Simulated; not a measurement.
The cost of calculations on NaGeH3

NaGeH3 has 5 atoms, and is taken here as neutral and with spin multiplicity 1. A run at the CCSD(T)/def2-TZVPP level (122 basis functions) took 5.5 s, on 2 threads of an Arm Neoverse V2. Every run below took under ten seconds.

Neighbour distances: Na–Ge 2.75 Å, Ge–H 1.64 Å, Na–H 2.25 Å. Single points, run with an electronic-structure code. Settings: def2-TZVPP (122 functions). Hardware for each run: 2 threads of an Arm Neoverse V2.

Method     Energy (hartree)  Correlation energy (hartree)  HOMO–LUMO gap (eV)  Wall time  Notes
PBE-D4     −2240.65698       –                             –                   1.4 s
r²SCAN-D4  −2241.05184       –                             –                   2.8 s
B3LYP-D4   −2241.16453       –                             –                   1.9 s
PBE0-D4    −2240.72576       –                             3.92                1.6 s
ωB97M-V    −2240.94670       –                             –                   7.5 s
CCSD(T)    −2239.43541       −0.48512                      –                   5.5 s      10 frozen orbitals

At the same numerical settings on the same kind of machine, r²SCAN-D4 took about 2.1 times as long as PBE-D4, ωB97M-V about 5.6 times and CCSD(T) about 4.1 times.

The CCSD(T) run was launched with:
    dft run in.yaml --threads 2 --pin off --events-out ev --progress --plain --max-ram 4352MiB

Each time is the wall time of a single run on a shared host, where other jobs can slow it. The times of the program are those of a development build of December 2026. Unless noted, its times include a search for a lower state from other starts. The results hold for the settings shown, and need not be converged.
